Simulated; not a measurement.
What PBE and PBE0 cost for C4H16Al4As4

C4H16Al4As4 has 28 atoms, and is taken here as neutral and with spin multiplicity 1. A run at the PBE0-D4/def2-SVP level (336 basis functions) finished in 8.5 s, on 4 threads of an AMD EPYC 9B45 (Zen 5), building on an earlier run. Every run below took under ten seconds.

Neighbour distances: Al–As 2.53 Å, Al–C 1.96 Å, As–H 1.52 Å, C–H 1.11 Å. Single points, run with an electronic-structure code. Settings: no search from other starts. Hardware for each run: 4 threads of an AMD EPYC 9B45 (Zen 5).

Method     Basis                     Energy (hartree)  HOMO–LUMO gap (eV)  Wall time  Notes
PBE-D4     def2-SVP (336 functions)  −10071.94048      3.02                4.7 s      started from an earlier run; also forces
r²SCAN-D4  def2-SVP (336 functions)  −10073.83444      3.42                8.0 s      started from an earlier run
HF         6-31G (228 functions)     −10063.88637      10.05               3.9 s
B3LYP-D4   6-31G (228 functions)     −10074.25090      4.95                6.0 s
PBE0-D4    def2-SVP (336 functions)  −10072.34682      4.66                8.5 s      started from an earlier run

On like hardware and at like settings, B3LYP-D4/6-31G took about 1.6 times as long as HF/6-31G. No ratio to HF/6-31G is drawn for PBE0-D4/def2-SVP, since the runs differ in settings.

The PBE0-D4/def2-SVP run was launched with:
    dft run in.yaml --threads 4 --pin off --events-out ev --progress --plain --max-ram 6963MiB

Times are wall-clock times, each measured once on a host shared with other jobs, which makes it rough. The program was a development build of December 2026, and later builds may differ in speed. The results hold for the settings shown, and need not be converged.
